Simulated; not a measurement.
# Timings for Mo2: PBE, RPA@PBE and more

Mo2 has 2 atoms, and is taken here as neutral and with spin multiplicity 1. A run at the RPA@PBE/def2-TZVPP level (112 basis functions) needed 33 s, on 1 thread of an AMD EPYC 7R13 (Zen 3).

Neighbour distances: Mo–Mo 1.89 Å. Single points, run with an electronic-structure code. Settings: unrestricted; core potential.

| Method | Basis | Energy (hartree) | Correlation energy (hartree) | Wall time | Hardware | Notes |
| --- | --- | --- | --- | --- | --- | --- |
| PBE | def2-TZVPP (112 functions) | −136.39678 | – | 18 s | 1 thread, AMD EPYC 7R13 (Zen 3) |  |
| revPBE | def2-TZVPP (112 functions) | −136.45838 | – | 18 s | 1 thread, AMD EPYC 7R13 (Zen 3) |  |
| r²SCAN | def2-TZVPP (112 functions) | −136.38601 | – | 57 s | 1 thread, AMD EPYC 7R13 (Zen 3) |  |
| HF | def2-TZVPP (112 functions) | −134.99367 | – | 13 s | 1 thread, AMD EPYC 7R13 (Zen 3) |  |
| B3LYP | def2-TZVPP (112 functions) | −136.35996 | – | 36 s | 1 thread, AMD EPYC 7R13 (Zen 3) |  |
| PBE0 | def2-TZVPP (112 functions) | −136.28804 | – | 41 s | 1 thread, AMD EPYC 7R13 (Zen 3) |  |
| ωB97M-V | def2-TZVPP (112 functions) | −136.09333 | – | 3.0 min | 1 thread, AMD EPYC 7R13 (Zen 3) |  |
| B2PLYP | def2-TZVPP (112 functions) | −135.97127 | – | 48 s | 1 thread, AMD EPYC 7R13 (Zen 3) | 8 frozen orbitals |
| B2PLYP | def2-QZVPP (162 functions) | −135.98130 | – | 28 s | 1 × NVIDIA H100 + 2 threads, AMD EPYC 7R13 (Zen 3) | 8 frozen orbitals |
| RPA@PBE | def2-TZVPP (112 functions) | −135.56579 | −0.77560 | 33 s | 1 thread, AMD EPYC 7R13 (Zen 3) | 8 frozen orbitals |

No ratio to PBE/def2-TZVPP is drawn for the higher levels, because of different hardware or settings or searches for a lower state. ⟨S²⟩ of the unrestricted determinant reaches 3.65, against 0.00 for a pure spin state.

The RPA@PBE/def2-TZVPP run was launched with `dft run in.yaml --threads 1 --pin off --events-out ev --progress --plain --max-ram 4096MiB --backend cpu`.

Times are wall-clock times, each measured once on a host shared with other jobs, which makes it rough. Other jobs may have used the GPU too. The times of the program are those of a development build of December 2026. Unless noted, its times include a search for a lower state from other starts. Results belong to these settings; their convergence is not shown here.
